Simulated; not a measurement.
# What HF and r²SCAN cost for C5H5BF3N

C5H5BF3N (SMILES NC1=CC=CB1C(F)(F)F) has 15 atoms, and is taken here as neutral and with spin multiplicity 1. A run at the r²SCAN-D4/def2-SVP level (165 basis functions) needed 11 s, on 2 threads of an AMD EPYC (Zen 3). Every run below took under a minute.

Neighbour distances include: C–F 1.35 to 1.37 Å, C–N 1.34 Å, C–C 1.36 to 1.43 Å, B–C 1.49 to 1.65 Å. Single points, run with an electronic-structure code. Hardware for each run: 2 threads of an AMD EPYC (Zen 3).

| Method | Basis | Energy (hartree) | HOMO–LUMO gap (eV) | Wall time | Notes |
| --- | --- | --- | --- | --- | --- |
| r²SCAN-D4 | def2-SVP (165 functions) | −571.92810 | 1.09 | 11 s | no search from other starts |
| HF | STO-3G (55 functions) | −562.09232 | – | 1.6 s |  |

No ratio is drawn from the two times, since the runs differ in settings.

The r²SCAN-D4/def2-SVP run was launched with `dft run input.yaml --threads 2 --pin off --max-ram 5220MiB --events-out events.jsonl --progress --plain --runs-dir runs`.

Each time is the wall time of a single run on a shared host, where other jobs can slow it. The program was a development build of December 2026, and later builds may differ in speed. Unless noted, its times include a search for a lower state from other starts. Results belong to these settings; their convergence is not shown here.
